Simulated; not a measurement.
# C12H16Nb at 4 levels of theory: results, times and hardware

C12H16Nb has 29 atoms, and is taken here with a charge of −1 and with spin multiplicity 1. A run at the PBE0-D4/def2-TZVP level (508 basis functions) finished in 3.5 s, on one NVIDIA H100 GPU and 2 threads of an AMD EPYC 7R13 (Zen 3). Every run below took under ten seconds.

Neighbour distances: Nb–C 2.36 to 2.43 Å, C–C 1.43 to 1.50 Å, Nb–H 1.77 Å, C–H 1.10 to 1.11 Å. Single points, computed with an electronic-structure code. Settings: no search from other starts. Each run used one NVIDIA H100 GPU and 2 threads of an AMD EPYC 7R13 (Zen 3).
- PBE-D4 (def2-TZVP, 508 functions; density fitting; core potential; started from an earlier run): 3.6 s; energy −523.54525 hartree, HOMO–LUMO gap 1.66 eV
- PBE0-D4 (def2-TZVP, 508 functions; density fitting; core potential): 3.5 s; energy −523.56328 hartree, HOMO–LUMO gap 3.07 eV
- ωB97X-V (def2-TZVP, 508 functions; density fitting; core potential; started from an earlier run): 7.0 s; energy −523.94258 hartree, HOMO–LUMO gap 6.51 eV
- PBE0-DH (STO-3G, 103 functions; 26 frozen orbitals): 4.2 s; energy −4178.04951 hartree

No ratio to PBE-D4/def2-TZVP is drawn for PBE0-D4/def2-TZVP, ωB97X-V/def2-TZVP or PBE0-DH/STO-3G, because of different settings or a start from an earlier run. The highest filled level lies above zero in at least one run, where the extra charge is then held only by the finite basis. A busy host probably lengthened the run of PBE0-DH/STO-3G.

The PBE0-D4/def2-TZVP run was launched with `dft run in.yaml --threads 2 --pin off --events-out ev --progress --plain --max-ram 22528MiB --backend cuda --devices 0, --max-vram 18GiB`.

Each time is the wall time of a single run on a shared host, where other jobs can slow it. Other jobs may have used the GPU too. The times of the program are those of a development build of December 2026. The results hold for the settings shown, and need not be converged.
